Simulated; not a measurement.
# Ge2HClF at 3 levels of theory: results, times and hardware

Ge2HClF (SMILES [F][Ge]=[GeH][Cl]) has 5 atoms, and is taken here as neutral and with spin multiplicity 2. A run at the CCSD(T)/def2-SVP level (101 basis functions) finished in 33 s, on 2 threads of an AMD EPYC 7R43 (Zen 3).

Neighbour distances: Ge–Ge 2.49 Å, Ge–Cl 2.19 Å, Ge–F 1.78 Å, Ge–H 1.56 Å. Single points, run with an electronic-structure code. Settings: unrestricted. Each run used 2 threads of an AMD EPYC 7R43 (Zen 3).

| Method | Basis | Energy (hartree) | Correlation energy (hartree) | Dipole (D) | Wall time | Notes |
| --- | --- | --- | --- | --- | --- | --- |
| PBE0 | def2-TZVPD (203 functions) | −4713.99449 | – | 0.60 | 13 s | also forces |
| MP2 | def2-TZVPP (183 functions) | −4711.25907 | −0.89469 | – | 14 s | 24 frozen orbitals |
| CCSD(T) | def2-SVP (101 functions) | −4710.31284 | −0.77022 | – | 33 s | 24 frozen orbitals |

No ratio to PBE0/def2-TZVPD is drawn for MP2/def2-TZVPP or CCSD(T)/def2-SVP, since the runs differ in settings.

The CCSD(T)/def2-SVP run was launched with `dft run input.yaml --threads 2 --pin off --max-ram 4350MiB --events-out events.jsonl --progress --plain --runs-dir runs`.

Times are wall-clock times, each measured once on a shared host, where other jobs can slow it. The times of the program are those of a development build of December 2026. Unless noted, its times include a search for a lower state from other starts. Results belong to these settings; their convergence is not shown here.
